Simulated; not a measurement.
# How long does CCSD(T) take for InBSiF?

InBSiF (SMILES FB=[Si][In]) has 4 atoms, and is taken here as neutral and with spin multiplicity 2. A run at the CCSD(T)/def2-SVP level (72 basis functions) took 16 s, on 1 thread of an Intel Xeon 6975P-C (Granite Rapids). Every run below took under a minute.

Neighbour distances: In–Si 2.81 Å, B–Si 1.88 Å, B–F 1.31 Å. Single points, run with an electronic-structure code. Settings: unrestricted; core potential. Each one ran with 1 thread of an Intel Xeon 6975P-C (Granite Rapids).

| Method | Basis | Energy (hartree) | Correlation energy (hartree) | Dipole (D) | Wall time | Notes |
| --- | --- | --- | --- | --- | --- | --- |
| PBE0 | def2-TZVPD (176 functions) | −604.12273 | – | 1.86 | 29 s | also forces |
| MP2 | def2-TZVPP (154 functions) | −603.00815 | −0.68805 | – | 39 s | 11 frozen orbitals |
| CCSD(T) | def2-SVP (72 functions) | −602.50484 | −0.44717 | – | 16 s | 11 frozen orbitals |

No ratio to PBE0/def2-TZVPD is drawn for MP2/def2-TZVPP or CCSD(T)/def2-SVP, since the runs differ in settings. ⟨S²⟩ of the unrestricted determinant reaches 1.01, against 0.75 for a pure spin state.

Another geometry was used too. Neighbour distances: In–Si 2.70 Å, B–Si 1.83 Å, B–F 1.33 Å. Single point, computed with an electronic-structure code. Settings: def2-SVP (72 functions); unrestricted; no search from other starts; core potential. r²SCAN-D4 took 4.5 s on 1 thread of an Intel Xeon 6975P-C (Granite Rapids). Result: energy −604.09932 hartree.

The CCSD(T)/def2-SVP run was launched with `dft run input.yaml --threads 1 --pin off --max-ram 2610MiB --events-out events.jsonl --progress --plain --runs-dir runs`.

Times are wall-clock times, each measured once on a host shared with other jobs, which makes it rough. The times of the program are those of a development build of December 2026. Unless noted, its times include a search for a lower state from other starts. Results belong to these settings; their convergence is not shown here.
